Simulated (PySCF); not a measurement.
# C5H6N2 at 2 levels of theory: results, times and hardware

C5H6N2 (SMILES Cc1cccnn1) has 13 atoms, and is taken here as neutral and with spin multiplicity 1. An NMR calculation at the PBE0/pcSseg-1 level (149 basis functions) finished in 15 s in PySCF, on 1 thread of an AMD EPYC 7B13 (Zen 3). Every run below took under a minute.

Neighbour distances: N–N 1.30 Å, C–N 1.32 Å, C–C 1.38 to 1.49 Å, C–H 1.08 to 1.09 Å. NMR calculations, run with PySCF 2.14.0 (with in-house routines). Settings: density fitting. Each one ran with 1 thread of an AMD EPYC 7B13 (Zen 3).

| Method | Basis | Mean C shielding (ppm) | Mean H shielding (ppm) | HOMO–LUMO gap (eV) | Wall time |
| --- | --- | --- | --- | --- | --- |
| B97-D | IGLO-II (190 functions) | 70.4 | 26.98 | 2.78 | 24 s |
| PBE0 | pcSseg-1 (149 functions) | 66.5 | 26.20 | 5.21 | 15 s |

No cost ratio is given, since the runs differ in settings.

Times are wall-clock times, each measured once on a shared host, where other jobs can slow it. Results belong to these settings; their convergence is not shown here.
